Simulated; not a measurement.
TlAlS3 at 2 levels of theory: results, times and hardware

The system is a crystal of composition TlAlS3. A relaxation of cell and atoms at the r²SCAN+rVV10 level (5 atoms, 4×4×4 k mesh) finished in 2.7 min, on 2 threads of an Intel Xeon at 2.5 GHz (Skylake/Cascade Lake).

Starting cell: 5 atoms, space group R3m, edges of 5.567 Å, angles of 81.4°, 33.44 Å³ per atom. Relaxation of cell and atoms, run with an electronic-structure code. Settings: plane waves to 500 eV with PAW; a 4×4×4 k mesh; no spin polarisation. r²SCAN+rVV10 took 2.7 min on 2 threads of an Intel Xeon at 2.5 GHz (Skylake/Cascade Lake). Result: relaxed volume 32.72 Å³/atom, no gap.

Starting cell: 10 atoms, space group P1, edges of 5.534, 11.033 and 5.528 Å, angles of 81°, 81.6° and 80.5°, 32.63 Å³ per atom. Relaxation of cell and atoms, computed with an electronic-structure code. Settings: plane waves to 420 eV with PAW; a 4×2×4 k mesh; no spin polarisation. PBEsol took 8.2 min on 2 threads of an Intel Xeon at 2.5 GHz (Skylake/Cascade Lake). Result: relaxed volume 21.98 Å³/atom, no gap.

The r²SCAN+rVV10 run was launched with:
    dft run input.yaml --threads 2 --pin off --max-ram 2211MiB --backend cpu --events-out ev --progress --plain --runs-dir out

Each time is the wall time of a single run on a shared host, where other jobs can slow it. The program was a development build of December 2026, and later builds may differ in speed. Results belong to these settings; their convergence is not shown here.
